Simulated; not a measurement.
# Ti6PtAu at 2 levels of theory: results, times and hardware

The system is a crystal of composition Ti6PtAu. A relaxation of cell and atoms at the r²SCAN level (8 atoms, 8×8×8 k mesh) needed 98 s, on 1 thread of an Intel Xeon 6975P-C (Granite Rapids). Every run below took under five minutes.

Starting cell: 8 atoms, space group Pm-3, edges of 5.056 Å, angles of 90°, 16.16 Å³ per atom. Relaxations of cell and atoms, computed with an electronic-structure code. Settings: an 8×8×8 k mesh; no spin polarisation.

| Method | Basis | Relaxed volume (Å³/atom) | Gap (eV) | Wall time | Hardware |
| --- | --- | --- | --- | --- | --- |
| PBE | PAW, 420 eV | 16.36 | none | 98 s | 1 thread, Arm Neoverse V2 |
| r²SCAN | PAW, 500 eV | 16.13 | none | 98 s | 1 thread, Intel Xeon 6975P-C (Granite Rapids) |

No cost ratio is given, since the runs differ in hardware and settings.

The r²SCAN run was launched with `dft run input.yaml --threads 1 --pin off --max-ram 2560MiB --backend cpu --events-out ev --progress --plain --runs-dir out`.

Times are wall-clock times, each measured once on a shared host, where other jobs can slow it. The program was a development build of December 2026, and later builds may differ in speed. The results hold for the settings shown, and need not be converged.
